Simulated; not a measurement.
# Timings for CH6AlBGe: HF and r²SCAN

CH6AlBGe has 10 atoms, and is taken here as neutral and with spin multiplicity 1. A run at the r²SCAN-D4/def2-SVP level (108 basis functions) took 1.1 s, on 2 threads of an Intel Xeon 6975P-C (Granite Rapids).

Neighbour distances include: Al–Ge 2.55 Å, Ge–C 2.23 Å, Al–C 2.19 Å, B–C 1.38 Å. No bond of normal length joins CH3AlBGe, H, H and H, which come within 0.86 Å. Single points, run with an electronic-structure code. Hardware for each run: 2 threads of an Intel Xeon 6975P-C (Granite Rapids).
- r²SCAN-D4 (def2-SVP, 108 functions; no search from other starts): 1.1 s; energy −2385.37178 hartree, HOMO–LUMO gap 2.24 eV
- HF (STO-3G, 43 functions): 0.16 s; energy −2355.74001 hartree

No cost ratio is given, since the runs differ in settings.

The r²SCAN-D4/def2-SVP run was launched with `dft run input.yaml --threads 2 --pin off --max-ram 4350MiB --events-out events.jsonl --progress --plain --runs-dir runs`.

Times are wall-clock times, each measured once on a shared host, where other jobs can slow it. The times of the program are those of a development build of December 2026. Unless noted, its times include a search for a lower state from other starts. The results hold for the settings shown, and need not be converged.
